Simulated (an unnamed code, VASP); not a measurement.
# Timings for AgGa4: r²SCAN

The system is a crystal of composition AgGa4. A relaxation of cell and atoms at the r²SCAN level (5 atoms, 12×12×12 k mesh) finished in 5.0 min in the unnamed code, on 1 thread of an Arm Neoverse V1.

Starting cell: 5 atoms, space group I4/mmm, edges of 6.370 Å, angles of 142.9°, 142.9° and 53.5°, 18.68 Å³ per atom. Relaxation of cell and atoms, computed with the unnamed code. Settings: plane waves to 500 eV with PAW; a 12×12×12 k mesh; no spin polarisation. r²SCAN took 5.0 min on 1 thread of an Arm Neoverse V1. Result: relaxed volume 18.65 Å³/atom, no gap.

Another cell: 5 atoms, space group I4/mmm, edges of 4.160, 4.160 and 6.275 Å, angles of 70.6°, 70.6° and 90°, 19.18 Å³ per atom. Single point with forces and stress, run with VASP 6.6.1. Settings: plane waves to 500 eV with PAW (Ag, Ga_d); a 7×7×7 k mesh; no spin polarisation; PBE. Result: no gap, pressure 2.5 GPa, largest force 0.849 eV/Å.

The forces show that the atoms are well away from equilibrium.

The r²SCAN run was launched with `dft run input.yaml --threads 1 --pin off --max-ram 2560MiB --backend cpu --events-out ev --progress --plain --runs-dir out`.

Each time is the wall time of a single run on a shared host, where other jobs can slow it. The times of the unnamed code are those of a development build of December 2026. Results belong to these settings; their convergence is not shown here.
